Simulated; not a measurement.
# How long does PBE0 take for B3As3H12?

B3As3H12 has 18 atoms, and is taken here as neutral and with spin multiplicity 3, which need not be its ground state. A run at the PBE0-D4/def2-TZVP level (309 basis functions) took 95 s, on 4 threads of an Arm Neoverse V2. Every run below took under five minutes.

Neighbour distances: B–As 2.07 Å, As–H 1.51 to 1.52 Å, B–H 1.21 Å. Single points, computed with an electronic-structure code. Settings: def2-TZVP (309 functions); unrestricted; no search from other starts. Hardware for each run: 4 threads of an Arm Neoverse V2.

| Method | Energy (hartree) | Wall time | Notes |
| --- | --- | --- | --- |
| PBE-D4 | −6788.10066 | 41 s | started from an earlier run |
| PBE0-D4 | −6788.31335 | 95 s |  |

No cost ratio is given, since the runs differ in settings.

The PBE0-D4 run was launched with `dft run in.yaml --threads 4 --pin off --events-out ev --progress --plain --max-ram 4787MiB`.

Times are wall-clock times, each measured once on a host shared with other jobs, which makes it rough. The times of the program are those of a development build of December 2026. The results hold for the settings shown, and need not be converged.
